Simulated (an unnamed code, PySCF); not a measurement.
# Timings for C4H10BN: r²SCAN and more

C4H10BN (SMILES [BH3-][N+]#CC(C)C) has 16 atoms, and is taken here as neutral and with spin multiplicity 1.

Neighbour distances include: C–N 1.15 Å, C–C 1.44 to 1.53 Å, B–N 1.46 Å, C–H 1.09 to 1.10 Å. Single points, run with the unnamed code. Each one ran with 4 threads of an Arm Neoverse V1.
- r²SCAN-D4 (def2-SVP, 134 functions; no search from other starts): 1.6 s; energy −237.69230 hartree
- HF (STO-3G, 40 functions): 0.14 s; energy −233.53032 hartree

No cost ratio is given, since the runs differ in settings.

Another geometry was used too. Neighbour distances include: C–N 1.15 Å, B–N 1.46 Å, C–C 1.44 to 1.53 Å, C–H 1.09 to 1.10 Å. NMR calculation with field gradients, run with PySCF 2.14.0 (with in-house routines). Settings: pcSseg-1 (152 functions); density fitting; PBE0. Result: mean C shielding 140.7 ppm, mean H shielding 30.04 ppm, HOMO–LUMO gap 7.19 eV.

The r²SCAN-D4/def2-SVP run was launched with `dft run input.yaml --threads 4 --pin off --max-ram 7830MiB --events-out events.jsonl --progress --plain --runs-dir runs`.

Times are wall-clock times, each measured once on a shared host, where other jobs can slow it. The unnamed code was a development build of December 2026, and later builds may differ in speed. Unless noted, its times include a search for a lower state from other starts. The results hold for the settings shown, and need not be converged.
